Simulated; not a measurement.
What PBE and CCSD(T) cost for Nb2O2

Nb2O2 has 4 atoms, and is taken here with a charge of +1 and with spin multiplicity 2. A run at the CCSD(T)/def2-TZVP level (142 basis functions) took 87 s, on 4 threads of an Arm Neoverse V2, building on an earlier run. Every run below took under five minutes.

Neighbour distances: Nb–Nb 2.17 Å, Nb–O 2.09 Å, O–O 1.44 Å. Single points, computed with an electronic-structure code. Settings: def2-TZVP (142 functions); unrestricted; no search from other starts; core potential; started from an earlier run. Hardware for each run: 4 threads of an Arm Neoverse V2.

Method      Energy (hartree)  Correlation energy (hartree)  Wall time  Notes
PBE-D4      −264.02861        –                             3.4 s      also forces
r²SCAN-D4   −264.09428        –                             17 s
PBE0-D4     −263.91245        –                             10 s
r²SCAN0-D4  −263.94855        –                             19 s
PBE-QIDH    −263.69949        –                             8.5 s      2 frozen orbitals
CCSD(T)     −263.34160        −1.17715                      87 s       2 frozen orbitals

No ratio to PBE-D4 is drawn for the higher levels, since the runs differ in settings. ⟨S²⟩ of the unrestricted determinant reaches 2.91, against 0.75 for a pure spin state. The T1 diagnostic reaches 0.072, so coupled cluster is less dependable here than usual.

The CCSD(T) run was launched with:
    dft run in.yaml --threads 4 --pin off --events-out ev --progress --plain --max-ram 3916MiB

Each time is the wall time of a single run on a host shared with other jobs, which makes it rough. The times of the program are those of a development build of December 2026. The results hold for the settings shown, and need not be converged.
